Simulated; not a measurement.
What PBE and HSE06 cost for Y16O23

The system is a supercell of composition Y16O23. A run at the HSE06 level (39 atoms, 1×1×1 shifted k mesh) finished in 70 s, on 8 threads of an Arm Neoverse V1, building on an earlier run.

Cell: 39 atoms, edges of 9.229 Å, angles of 109.5°, 15.52 Å³ per atom. Single points with forces, run with an electronic-structure code. Settings: a 1×1×1 shifted k mesh; no spin polarisation. Each one ran with 8 threads of an Arm Neoverse V1.

Method  Basis                         Gap (eV)  Largest force (eV/Å)  Wall time  Notes
PBE     PAW (an earlier set), 550 eV  1.24      0.017                 7.3 s
r²SCAN  PAW (an earlier set), 500 eV  1.46      0.088                 9.5 s
HSE06   PAW (an earlier set), 420 eV  2.00      0.151                 70 s       started from an earlier run; also populations and analysis of states

No ratio to PBE is drawn for r²SCAN or HSE06, since the runs differ in settings.

The HSE06 run was launched with:
    dft run input.yaml --threads 8 --pin off --max-ram 18841MiB --backend cpu --events-out ev --progress --plain --runs-dir out

Times are wall-clock times, each measured once on a host shared with other jobs, which makes it rough. The program was a development build of December 2026, and later builds may differ in speed. Gaps lie between the cell's highest filled and lowest empty level on the k mesh. The 1×1×1 mesh is coarse, and a denser one would cost more. Results belong to these settings; their convergence is not shown here.
